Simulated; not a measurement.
What PBEsol and PBE-QIDH cost for C2H6ClNSi

C2H6ClNSi has 11 atoms, and is taken here with a charge of −1 and with spin multiplicity 2. A run at the PBE-QIDH/6-31++G** level (134 basis functions) finished in 28 s, on 4 threads of an Arm Neoverse V2. Every run below took under a minute.

Neighbour distances include: C–Cl 1.79 Å, Si–C 1.90 Å, C–N 1.26 Å, C–C 1.49 Å. Single point with forces, computed with an electronic-structure code. Settings: 6-31++G** (134 functions); unrestricted. PBE-QIDH (13 frozen orbitals) took 28 s on 4 threads of an Arm Neoverse V2. Result: energy −883.50170 hartree.

Another geometry was used too. Neighbour distances include: C–Cl 1.76 Å, Si–C 1.93 Å, C–N 1.33 Å, C–C 1.47 Å. The geometry need not be a minimum. Single point with forces, computed with an electronic-structure code. Settings: x2c-TZVPPall (261 functions); unrestricted. PBEsol-D3(BJ) took 12 s on 4 threads of an Arm Neoverse V2. Result: energy −884.07723 hartree.

The PBE-QIDH/6-31++G** run was launched with:
    dft run in.yaml --threads 4 --pin off --events-out ev --progress --plain --max-ram 10444MiB

Each time is the wall time of a single run on a shared host, where other jobs can slow it. The program was a development build of December 2026, and later builds may differ in speed. Unless noted, its times include a search for a lower state from other starts. Results belong to these settings; their convergence is not shown here.
